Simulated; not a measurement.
# Li7Al3: results and run times by method

Li7Al3 has 10 atoms, and is taken here with a charge of +1 and with spin multiplicity 2. A run at the CCSD(T)/def2-SVP level (117 basis functions) needed 39 s, on 4 threads of an Arm Neoverse V1, building on an earlier run.

Neighbour distances: Al–Al 2.51 to 2.57 Å, Li–Al 2.62 to 2.95 Å. Single points, computed with an electronic-structure code. Settings: unrestricted; no search from other starts; started from an earlier run. Hardware for each run: 4 threads of an Arm Neoverse V1.

| Method | Basis | Energy (hartree) | Correlation energy (hartree) | Wall time | Notes |
| --- | --- | --- | --- | --- | --- |
| LDA | def2-TZVP (209 functions) | −775.78832 | – | 3.4 s |  |
| PBE-D4 | def2-TZVP (209 functions) | −779.31551 | – | 8.5 s | also forces |
| r²SCAN-D4 | def2-TZVP (209 functions) | −779.75279 | – | 43 s |  |
| HF | def2-TZVP (209 functions) | −777.80019 | – | 13 s |  |
| PBE0-D4 | def2-TZVP (209 functions) | −779.40245 | – | 25 s |  |
| r²SCAN0-D4 | def2-TZVP (209 functions) | −779.72997 | – | 56 s |  |
| MP2 | def2-TZVP (209 functions) | −778.30560 | −0.50540 | 7.5 s | 15 frozen orbitals |
| CCSD(T) | def2-SVP (117 functions) | −777.83293 | −0.32513 | 39 s | 15 frozen orbitals |

No ratio to PBE-D4/def2-TZVP is drawn for the higher levels, since the runs differ in settings. ⟨S²⟩ of the unrestricted determinant reaches 1.85, against 0.75 for a pure spin state. The T1 diagnostic reaches 0.065, so coupled cluster is less dependable here than usual.

The CCSD(T)/def2-SVP run was launched with `dft run in.yaml --threads 4 --pin off --events-out ev --progress --plain --max-ram 4787MiB`.

Each time is the wall time of a single run on a host shared with other jobs, which makes it rough. The program was a development build of December 2026, and later builds may differ in speed. The results hold for the settings shown, and need not be converged.
